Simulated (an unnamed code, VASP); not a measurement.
# LaRh3Si2: results and run times by method

The system is a crystal of composition LaRh3Si2. A relaxation of cell and atoms at the r²SCAN level (6 atoms, 7×7×10 k mesh) needed 94 s in the unnamed code, on 2 threads of an AMD EPYC 7B13 (Zen 3), building on an earlier run.

Starting cell: 6 atoms, space group P6/mmm, edges of 5.874, 5.874 and 3.365 Å, angles of 90°, 90° and 120°, 16.76 Å³ per atom. Relaxation of cell and atoms, run with the unnamed code. Further output: DOS, Bader charges, populations and fields on a grid. Settings: plane waves to 500 eV with PAW; a 7×7×10 k mesh; no spin polarisation; started from an earlier run. r²SCAN took 94 s on 2 threads of an AMD EPYC 7B13 (Zen 3). Result: relaxed volume 16.61 Å³/atom, no gap.

Another cell: 6 atoms, space group P6/mmm, edges of 5.620, 5.620 and 3.645 Å, angles of 90°, 90° and 120°, 16.62 Å³ per atom. Single point with forces and stress, computed with VASP 6.6.1. Settings: plane waves to 520 eV with PAW (La, Rh_pv, Si); a 6×6×8 k mesh; no spin polarisation; PBEsol-D4. Result: no gap, pressure −6.5 GPa.

The r²SCAN run was launched with `dft run input.yaml --threads 2 --pin off --max-ram 2560MiB --backend cpu --events-out ev --progress --plain --runs-dir out`.

Each time is the wall time of a single run on a shared host, where other jobs can slow it. The times of the unnamed code are those of a development build of December 2026. The results hold for the settings shown, and need not be converged.
